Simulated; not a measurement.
# What PBE and CCSD(T) cost for C3H4Si

C3H4Si has 8 atoms, and is taken here as neutral and with spin multiplicity 1. A run at the CCSD(T)/def2-TZVPP level (191 basis functions) took 48 s, on 2 threads of an Arm Neoverse V2. Every run below took under a minute.

Neighbour distances: Si–C 1.74 to 2.18 Å, C–C 1.22 Å, C–H 1.07 to 1.09 Å. Single points, run with an electronic-structure code. Settings: def2-TZVPP (191 functions). Each one ran with 2 threads of an Arm Neoverse V2.

| Method | Energy (hartree) | Correlation energy (hartree) | HOMO–LUMO gap (eV) | Wall time | Notes |
| --- | --- | --- | --- | --- | --- |
| PBE-D4 | −405.80483 | – | – | 2.1 s |  |
| r²SCAN-D4 | −406.00044 | – | – | 4.3 s |  |
| B3LYP-D4 | −406.13713 | – | – | 2.7 s |  |
| PBE0-D4 | −405.83309 | – | 4.30 | 2.8 s |  |
| ωB97M-V | −406.02784 | – | – | 9.0 s |  |
| CCSD(T) | −405.39303 | −0.65815 | – | 48 s | 8 frozen orbitals |

On like hardware and at like settings, r²SCAN-D4 took about 2.0 times as long as PBE-D4, ωB97M-V about 4.2 times and CCSD(T) about 22 times.

The CCSD(T) run was launched with `dft run in.yaml --threads 2 --pin off --events-out ev --progress --plain --max-ram 4352MiB`.

Times are wall-clock times, each measured once on a host shared with other jobs, which makes it rough. The program was a development build of December 2026, and later builds may differ in speed. Unless noted, its times include a search for a lower state from other starts. Results belong to these settings; their convergence is not shown here.
